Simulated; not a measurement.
# Zr2O at 3 levels of theory: results, times and hardware

The system is a crystal of composition Zr2O. A relaxation of cell and atoms at the r²SCAN level (6 atoms, 8×8×8 k mesh) finished in 64 s, on 1 thread of an Arm Neoverse V2.

Starting cell: 6 atoms, space group Pn-3m, edges of 4.876 Å, angles of 90°, 19.33 Å³ per atom. Relaxations of cell and atoms, run with an electronic-structure code. Settings: an 8×8×8 k mesh; no spin polarisation.
- PBE (plane waves to 420 eV with PAW): 27 s on 1 thread of an Intel Xeon 6975P-C (Granite Rapids); relaxed volume 19.04 Å³/atom, no gap
- PBEsol (plane waves to 420 eV with PAW): 64 s on 1 thread of an Intel Xeon at 2.7 GHz; relaxed volume 18.44 Å³/atom, no gap
- r²SCAN (plane waves to 500 eV with PAW): 64 s on 1 thread of an Arm Neoverse V2; relaxed volume 18.96 Å³/atom, no gap

No ratio to PBE is drawn for r²SCAN, since the runs differ in hardware and settings.

The r²SCAN run was launched with `dft run input.yaml --threads 1 --pin off --max-ram 3072MiB --backend cpu --events-out ev --progress --plain --runs-dir out`.

Times are wall-clock times, each measured once on a shared host, where other jobs can slow it. The program was a development build of December 2026, and later builds may differ in speed. The results hold for the settings shown, and need not be converged.
